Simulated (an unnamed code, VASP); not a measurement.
LaRuGe3 at 2 levels of theory: results, times and hardware

The system is a periodic cell of composition LaRuGe3. A run at the r²SCAN level (25 atoms, 3×3×3 k mesh) took 22 s in the unnamed code, on 8 threads of an Arm Neoverse V2.

Cell: 25 atoms, space group I4mm, edges of 8.585 Å, angles of 108°, 110.2° and 110.2°, 19.47 Å³ per atom. Single point with forces and stress, run with VASP 6.6.1. Settings: plane waves to 520 eV with PAW (Ge_d, La, Ru_pv); a 3×3×3 k mesh; no spin polarisation; PBEsol, with 1 MPI rank on an Intel Xeon Platinum 8259CL (Cascade Lake). Result: no gap, pressure 0.1 GPa, largest force 0.023 eV/Å.

Another cell: 25 atoms, space group I4mm, edges of 8.656 Å, angles of 108.2°, 110.1° and 110.1°, 19.96 Å³ per atom. Single point with forces and stress, run with the unnamed code. Settings: plane waves to 500 eV with PAW; a 3×3×3 k mesh; no spin polarisation. r²SCAN took 22 s on 8 threads of an Arm Neoverse V2. Result: no gap, pressure 0.1 GPa, largest force 0.031 eV/Å.

The r²SCAN run was launched with:
    dft run input.yaml --threads 8 --pin off --max-ram 14336MiB --backend cpu --events-out ev --progress --plain --runs-dir out

Each time is the wall time of a single run on a shared host, where other jobs can slow it. The times of the unnamed code are those of a development build of December 2026. Results belong to these settings; their convergence is not shown here.
